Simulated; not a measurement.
# C3H4FI: results and run times by method

C3H4FI has 9 atoms, and is taken here with a charge of +1 and with spin multiplicity 2. A run at the B97/def2-TZVPD level (246 basis functions) finished in 2.3 min, on 4 threads of an Arm Neoverse N1. Every run below took under five minutes.

Neighbour distances: C–I 2.09 Å, C–F 1.34 Å, C–C 1.32 to 1.49 Å, C–H 1.08 to 1.09 Å. Single point with forces, run with an electronic-structure code. Settings: x2c-TZVPPall (240 functions); unrestricted. wPBEh took 31 s on 4 threads of an Arm Neoverse N1. Result: energy −7331.58131 hartree.

Another geometry was used too. Neighbour distances: C–I 2.12 Å, C–F 1.36 Å, C–C 1.30 to 1.56 Å, C–H 1.05 to 1.12 Å. The geometry need not be a minimum. Single point, run with an electronic-structure code. Settings: def2-TZVPD (246 functions); unrestricted; core potential. B97 took 2.3 min on 4 threads of an Arm Neoverse N1. Result: energy −513.96445 hartree.

The B97/def2-TZVPD run was launched with `dft run in.yaml --threads 4 --pin off --events-out ev --progress --plain --max-ram 10444MiB`.

Times are wall-clock times, each measured once on a shared host, where other jobs can slow it. The times of the program are those of a development build of December 2026. Unless noted, its times include a search for a lower state from other starts. The results hold for the settings shown, and need not be converged.
